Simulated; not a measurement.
# CH3AgGa at 2 levels of theory: results, times and hardware

CH3AgGa has 6 atoms, and is taken here with a charge of +1 and with spin multiplicity 1. A run at the r²SCAN-D4/def2-SVP level (92 basis functions) finished in 3.6 s, on 1 thread of an Arm Neoverse V1. Every run below took under ten seconds.

Neighbour distances: Ag–C 2.06 Å, Ga–C 2.42 Å, Ag–H 1.50 Å, C–H 1.11 Å. Single points, run with an electronic-structure code. Each run used 1 thread of an Arm Neoverse V1.

| Method | Basis | Energy (hartree) | Wall time | Notes |
| --- | --- | --- | --- | --- |
| r²SCAN-D4 | def2-SVP (92 functions) | −2111.10535 | 3.6 s | no search from other starts; core potential |
| HF | STO-3G (53 functions) | −7086.26522 | 6.6 s |  |

No ratio is drawn from the two times, since the runs differ in settings.

The r²SCAN-D4/def2-SVP run was launched with `dft run input.yaml --threads 1 --pin off --max-ram 2610MiB --events-out events.jsonl --progress --plain --runs-dir runs`.

Each time is the wall time of a single run on a shared host, where other jobs can slow it. The program was a development build of December 2026, and later builds may differ in speed. Unless noted, its times include a search for a lower state from other starts. The results hold for the settings shown, and need not be converged.
